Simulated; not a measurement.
# AlSiHO2: results and run times by method

AlSiHO2 (SMILES [OH][Al][O][Si]) has 5 atoms, and is taken here as neutral and with spin multiplicity 3, which need not be its ground state. A run at the r²SCAN-D4/def2-SVP level (69 basis functions) finished in 6.0 s, on 1 thread of an Arm Neoverse V1. Every run below took under ten seconds.

Neighbour distances: Si–O 1.64 Å, Al–O 1.66 to 1.69 Å, O–H 0.95 Å. Single points, computed with an electronic-structure code. Settings: unrestricted. Each run used 1 thread of an Arm Neoverse V1.
- r²SCAN-D4 (def2-SVP, 69 functions; no search from other starts): 6.0 s; energy −682.58308 hartree
- HF (STO-3G, 29 functions): 0.48 s; energy −672.78553 hartree

No cost ratio is given, since the runs differ in settings.

The r²SCAN-D4/def2-SVP run was launched with `dft run input.yaml --threads 1 --pin off --max-ram 2610MiB --events-out events.jsonl --progress --plain --runs-dir runs`.

Times are wall-clock times, each measured once on a shared host, where other jobs can slow it. The times of the program are those of a development build of December 2026. Unless noted, its times include a search for a lower state from other starts. The results hold for the settings shown, and need not be converged.
